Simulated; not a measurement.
# How long does r²SCAN take for C3H7LiSn?

C3H7LiSn has 12 atoms, and is taken here as neutral and with spin multiplicity 1. A run at the r²SCAN-D4/def2-SVP level (112 basis functions) finished in 3.6 s, on 2 threads of an Arm Neoverse V1. Every run below took under ten seconds.

Neighbour distances include: Sn–C 2.22 to 2.24 Å, C–C 1.51 Å, Li–C 2.13 to 2.42 Å, C–H 1.09 to 1.10 Å. Single points, run with an electronic-structure code. Hardware for each run: 2 threads of an Arm Neoverse V1.

| Method | Basis | Energy (hartree) | Wall time | Notes |
| --- | --- | --- | --- | --- |
| r²SCAN-D4 | def2-SVP (112 functions) | −340.16236 | 3.6 s | no search from other starts; core potential |
| HF | STO-3G (54 functions) | −6086.82687 | 0.54 s |  |

No ratio is drawn from the two times, since the runs differ in settings.

The r²SCAN-D4/def2-SVP run was launched with `dft run input.yaml --threads 2 --pin off --max-ram 4350MiB --events-out events.jsonl --progress --plain --runs-dir runs`.

Each time is the wall time of a single run on a host shared with other jobs, which makes it rough. The program was a development build of December 2026, and later builds may differ in speed. Unless noted, its times include a search for a lower state from other starts. The results hold for the settings shown, and need not be converged.
